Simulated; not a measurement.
# What r²SCAN and CCSD(T) cost for CH5SiTe

CH5SiTe (SMILES C[Te+]=[SiH2]) has 8 atoms, and is taken here with a charge of +1 and with spin multiplicity 1. A run at the CCSD(T)/def2-TZVP level (148 basis functions) finished in 26 s, on 2 threads of an Intel Xeon at 2.7 GHz. Every run below took under a minute.

Neighbour distances: Si–Te 2.36 Å, C–Te 2.16 Å, Si–H 1.48 Å, C–H 1.10 Å. Single points, computed with an electronic-structure code. Settings: core potential. Each run used 2 threads of an Intel Xeon at 2.7 GHz.
- PBE0 (def2-TZVPD, 184 functions; also forces): 5.4 s; energy −598.20912 hartree, HOMO–LUMO gap 4.40 eV
- CCSD(T) (def2-TZVP, 148 functions; 10 frozen orbitals): 26 s; energy −597.24082 hartree, correlation energy −0.76588 hartree

No cost ratio is given, since the runs differ in settings.

Another geometry was used too. Neighbour distances: Si–Te 2.44 Å, C–Te 2.18 Å, Si–H 1.46 Å, C–H 1.08 Å. Single point, computed with an electronic-structure code. Settings: def2-SVP (83 functions); no search from other starts; core potential. r²SCAN-D4 took 1.1 s on 2 threads of an Intel Xeon at 2.7 GHz. Result: energy −598.26147 hartree.

The CCSD(T)/def2-TZVP run was launched with `dft run input.yaml --threads 2 --pin off --max-ram 4350MiB --events-out events.jsonl --progress --plain --runs-dir runs`.

Times are wall-clock times, each measured once on a host shared with other jobs, which makes it rough. The program was a development build of December 2026, and later builds may differ in speed. Unless noted, its times include a search for a lower state from other starts. The results hold for the settings shown, and need not be converged.
